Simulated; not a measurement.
# What PBE and RPA@PBE cost for Na3Br4

Na3Br4 has 7 atoms, and is taken here as neutral and with spin multiplicity 2. A run at the RPA@PBE/def2-SVP level (173 basis functions) needed 18 s, on 4 threads of an Arm Neoverse V1, building on an earlier run. Every run below took under a minute.

Neighbour distances: Br–Br 2.96 Å, Na–Br 2.65 to 3.38 Å, Na–Na 3.73 Å. Single points, run with an electronic-structure code. Settings: unrestricted. Each run used 4 threads of an Arm Neoverse V1.

| Method | Basis | Energy (hartree) | Correlation energy (hartree) | Wall time | Notes |
| --- | --- | --- | --- | --- | --- |
| BLYP-D4 | def2-SVP (173 functions) | −10782.53091 | – | 9.0 s | no search from other starts; started from an earlier run |
| PBE-D4 | def2-SVP (173 functions) | −10780.52839 | – | 24 s | started from an earlier run |
| r²SCAN-D4 | def2-SVP (173 functions) | −10782.31801 | – | 21 s | no search from other starts; started from an earlier run |
| HF | STO-3G (99 functions) | −10658.59280 | – | 2.0 s | no search from other starts |
| HSE06-D4 | def2-SVP (173 functions) | −10780.93979 | – | 13 s | no search from other starts; started from an earlier run |
| PBE0-D4 | def2-SVP (173 functions) | −10780.93644 | – | 15 s | no search from other starts; started from an earlier run |
| r²SCAN0-D4 | def2-SVP (173 functions) | −10782.28755 | – | 25 s | no search from other starts; started from an earlier run |
| MP2 | def2-SVP (173 functions) | −10775.10902 | −0.95101 | 11 s | 39 frozen orbitals; no search from other starts; started from an earlier run |
| RPA@PBE | def2-SVP (173 functions) | −10775.46898 | −1.36854 | 18 s | 39 frozen orbitals; no search from other starts; started from an earlier run |

No ratio to PBE-D4/def2-SVP is drawn for the higher levels, since the runs differ in settings.

The RPA@PBE/def2-SVP run was launched with `dft run in.yaml --threads 4 --pin off --events-out ev --progress --plain --max-ram 4787MiB`.

Times are wall-clock times, each measured once on a shared host, where other jobs can slow it. The program was a development build of December 2026, and later builds may differ in speed. Unless noted, its times include a search for a lower state from other starts. The results hold for the settings shown, and need not be converged.
